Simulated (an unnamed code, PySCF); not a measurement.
# C3H7N at 13 levels of theory: results, times and hardware

C3H7N (SMILES C=NCC) has 11 atoms, and is taken here as neutral and with spin multiplicity 1. A run at the CCSD(T)/def2-TZVPP level (222 basis functions) finished in 2.2 min in the unnamed code, on 2 threads of an Arm Neoverse V1.

Neighbour distances: C–N 1.26 to 1.44 Å, C–C 1.52 Å, C–H 1.09 to 1.10 Å. Single points, run with the unnamed code. Each one ran with 2 threads of an Arm Neoverse V1.

| Method | Basis | Energy (hartree) | Correlation energy (hartree) | HOMO–LUMO gap (eV) | Dipole (D) | Wall time | Notes |
| --- | --- | --- | --- | --- | --- | --- | --- |
| LDA | def2-TZVPP (222 functions) | −171.74396 | – | 4.26 | – | 1.6 s |  |
| revPBE-D4 | def2-TZVPP (222 functions) | −173.29233 | – | 4.47 | – | 2.6 s |  |
| B97M-V | def2-TZVPP (222 functions) | −173.31394 | – | 5.24 | – | 13 s |  |
| r²SCAN-D4 | def2-TZVPP (222 functions) | −173.21397 | – | 4.96 | 1.36 | 6.5 s | also forces |
| HF | x2c-TZVPPall (222 functions) | −172.24027 | – | – | 1.64 | 3.6 s | also forces |
| HSE06-D4 | def2-TZVPP (222 functions) | −173.10245 | – | 6.24 | – | 3.7 s |  |
| PBE0-D4 | def2-TZVPP (222 functions) | −173.11312 | – | 7.04 | – | 3.4 s |  |
| r²SCAN0-D4 | def2-TZVPP (222 functions) | −173.19517 | – | 7.39 | – | 5.5 s |  |
| PBE-QIDH | def2-TZVPP (222 functions) | −173.08210 | – | – | – | 7.5 s | 4 frozen orbitals |
| MP2 | def2-QZVPP (438 functions) | −172.93799 | −0.76234 | – | – | 43 s | 4 frozen orbitals |
| RPA@PBE | def2-TZVPP (222 functions) | −173.31577 | −1.18791 | – | – | 6.5 s | 4 frozen orbitals |
| CCSD(T) | def2-TZVPP (222 functions) | −172.95260 | −0.78516 | – | – | 2.2 min | 4 frozen orbitals |

At the same numerical settings on the same kind of machine, PBE-QIDH/def2-TZVPP took about 4.6 times as long as LDA/def2-TZVPP, RPA@PBE/def2-TZVPP about 3.9 times and CCSD(T)/def2-TZVPP about 80 times. No ratio to LDA/def2-TZVPP is drawn for r²SCAN-D4/def2-TZVPP or MP2/def2-QZVPP, since the runs differ in settings.

Another geometry was used too. Neighbour distances: C–N 1.25 to 1.43 Å, C–C 1.53 Å, C–H 1.08 to 1.10 Å. NMR calculations with field gradients, run with PySCF 2.14.0 (with in-house routines). Settings: pcSseg-1 (103 functions); density fitting. Each one ran with 1 thread of an Intel Xeon Platinum 8488C (Sapphire Rapids).

| Method | Mean C shielding (ppm) | Mean H shielding (ppm) | HOMO–LUMO gap (eV) | Notes |
| --- | --- | --- | --- | --- |
| LDA | 101.6 | 27.44 | 4.24 | also a triplet excitation |
| PBE0 | 108.3 | 27.97 | 7.06 |  |

The CCSD(T)/def2-TZVPP run was launched with `dft run in.yaml --threads 2 --pin off --events-out ev --progress --plain --max-ram 4352MiB`.

Each time is the wall time of a single run on a host shared with other jobs, which makes it rough. The times of the unnamed code are those of a development build of December 2026. Unless noted, its times include a search for a lower state from other starts. The results hold for the settings shown, and need not be converged.
